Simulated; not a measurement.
# CHNaSi at 2 levels of theory: results, times and hardware

CHNaSi has 4 atoms, and is taken here as neutral and with spin multiplicity 1. A geometry optimisation at the PBE0-D4/def2-TZVP level (106 basis functions) finished in 66 s, on 2 threads of an Arm Neoverse N1. Every run below took under five minutes.

Neighbour distances at the start: Na–Si 3.41 Å, Si–C 1.68 Å, Na–C 2.38 Å, Na–H 2.07 Å. Geometry optimisation, computed with an electronic-structure code. Settings: def2-TZVP (106 functions). PBE0-D4 took 66 s on 2 threads of an Arm Neoverse N1. Result: energy −490.17027 hartree, dipole 7.39 D.

Neighbour distances at the start: Na–Si 2.84 Å, Si–C 1.65 Å, Na–C 2.37 Å, Na–H 1.97 Å. Geometry optimisation, run with an electronic-structure code. Settings: def2-SVP (52 functions). PBE-D4 took 23 s on 2 threads of an Arm Neoverse N1. Result: energy −489.74048 hartree, dipole 2.16 D.

The PBE0-D4/def2-TZVP run was launched with `dft run in.yaml --threads 2 --pin off --events-out ev --progress --plain --max-ram 4352MiB`.

Times are wall-clock times, each measured once on a host shared with other jobs, which makes it rough. The program was a development build of December 2026, and later builds may differ in speed. Unless noted, its times include a search for a lower state from other starts. The results hold for the settings shown, and need not be converged.
